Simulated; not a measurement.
# Timings for C10H8O: BLYP, MP2 and more

C10H8O has 19 atoms, and is taken here with a charge of +1 and with spin multiplicity 2. A run at the MP2/def2-TZVPP level (453 basis functions) needed 9.0 s, on one NVIDIA H100 GPU and 4 threads of an AMD EPYC 7R13 (Zen 3).

Neighbour distances: C–O 1.52 Å, C–C 1.53 to 1.59 Å, O–H 1.08 Å, C–H 1.21 to 1.22 Å. The geometry need not be a minimum. Single points, run with an electronic-structure code. Settings: unrestricted. Hardware for each run: one NVIDIA H100 GPU and 4 threads of an AMD EPYC 7R13 (Zen 3).

| Method | Basis | Energy (hartree) | Wall time |
| --- | --- | --- | --- |
| BLYP | aug-cc-pVDZ (325 functions) | −460.50121 | 7.0 s |
| revPBE0 | def2-TZVPP (453 functions) | −460.51162 | 15 s |

No ratio is drawn from the two times, since the runs differ in settings.

Another geometry was used too. Neighbour distances: C–O 1.36 Å, C–C 1.37 to 1.42 Å, O–H 0.96 Å, C–H 1.08 to 1.09 Å. Single point, run with an electronic-structure code. Settings: def2-TZVPP (453 functions); unrestricted; density fitting. MP2 (11 frozen orbitals) took 9.0 s on one NVIDIA H100 GPU and 4 threads of an AMD EPYC 7R13 (Zen 3). Result: energy −459.85160 hartree, correlation energy −1.71258 hartree.

⟨S²⟩ of the unrestricted determinant reaches 1.15, against 0.75 for a pure spin state.

The MP2/def2-TZVPP run was launched with `dft run in.yaml --threads 4 --pin off --events-out ev --progress --plain --max-ram 41984MiB --backend cuda --devices 0, --max-vram 37GiB`.

Times are wall-clock times, each measured once on a shared host, where other jobs can slow it. Other jobs may have used the GPU too. The program was a development build of December 2026, and later builds may differ in speed. Unless noted, its times include a search for a lower state from other starts. Results belong to these settings; their convergence is not shown here.
